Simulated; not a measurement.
# How long does CCSD(T) take for C2H5ClFGaO?

C2H5ClFGaO has 11 atoms, and is taken here with a charge of +1 and with spin multiplicity 2. A run at the CCSD(T)/def2-TZVPP level (284 basis functions) needed 45 s, on one NVIDIA H100 GPU and 2 threads of an AMD EPYC 7R13 (Zen 3). Every run below took under a minute.

Neighbour distances include: Ga–Cl 2.10 Å, Ga–F 1.75 Å, Ga–O 1.76 Å, C–O 1.42 Å. Single points, run with an electronic-structure code. Settings: unrestricted. Each one ran with one NVIDIA H100 GPU and 2 threads of an AMD EPYC 7R13 (Zen 3).

| Method | Basis | Energy (hartree) | Correlation energy (hartree) | Wall time | Notes |
| --- | --- | --- | --- | --- | --- |
| PBE-D4 | def2-TZVPP (284 functions) | −2638.45628 | – | 8.0 s |  |
| r²SCAN-D4 | def2-TZVPP (284 functions) | −2639.04466 | – | 14 s |  |
| B3LYP-D4 | def2-TZVPP (284 functions) | −2639.27977 | – | 14 s |  |
| PBE0-D4 | def2-TZVPP (284 functions) | −2638.52860 | – | 13 s |  |
| ωB97M-V | def2-TZVPP (284 functions) | −2638.97835 | – | 9.1 s |  |
| B2PLYP | def2-TZVPP (284 functions) | −2638.52673 | – | 7.0 s | 18 frozen orbitals |
| MP2 | def2-QZVPP (537 functions) | −2637.16603 | −1.50417 | 35 s | 18 frozen orbitals |
| CCSD(T) | def2-TZVPP (284 functions) | −2636.86949 | −1.27325 | 45 s | 18 frozen orbitals |

No ratio to PBE-D4/def2-TZVPP is drawn for the higher levels, because of different settings or searches for a lower state.

The CCSD(T)/def2-TZVPP run was launched with `dft run in.yaml --threads 2 --pin off --events-out ev --progress --plain --max-ram 22528MiB --backend cuda --devices 0, --max-vram 18GiB`.

Times are wall-clock times, each measured once on a host shared with other jobs, which makes it rough. Other jobs may have used the GPU too. The times of the program are those of a development build of December 2026. Unless noted, its times include a search for a lower state from other starts. Results belong to these settings; their convergence is not shown here.
